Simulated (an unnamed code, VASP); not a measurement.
What PBE and r²SCAN cost for NaNb2O4

The system is a crystal of composition NaNb2O4. A relaxation of cell and atoms at the r²SCAN level (7 atoms, 9×9×3 k mesh) finished in 1.7 h in VASP, with 1 MPI rank on an Intel Xeon.

Starting cell: 7 atoms, space group P-3m1, edges of 3.009, 3.009 and 11.605 Å, angles of 90°, 90° and 120°, 13.00 Å³ per atom. Relaxation of cell and atoms, computed with VASP 6.6.1. Settings: plane waves to 600 eV with PAW (Na_pv, Nb_sv, O); a 9×9×3 k mesh; no spin polarisation. r²SCAN took 1.7 h with 1 MPI rank on an Intel Xeon. Result: relaxed volume 11.66 Å³/atom, no gap.

The time of r²SCAN includes a first step with PBE, which took 72 s.

The starting cell is the same as at the start above. Relaxation of cell and atoms, computed with the unnamed code. Further output: fields on a grid. Settings: plane waves to 420 eV with PAW; a 12×12×4 k mesh; no spin polarisation; PBE. Result: relaxed volume 12.76 Å³/atom, no gap.

Each step of the r²SCAN run was launched with:
    mpirun -np 1 vasp_std > vasp.out

Times are wall-clock times, each measured once on a host shared with other jobs, which makes it rough. The unnamed code was a development build of December 2026. Results belong to these settings; their convergence is not shown here.
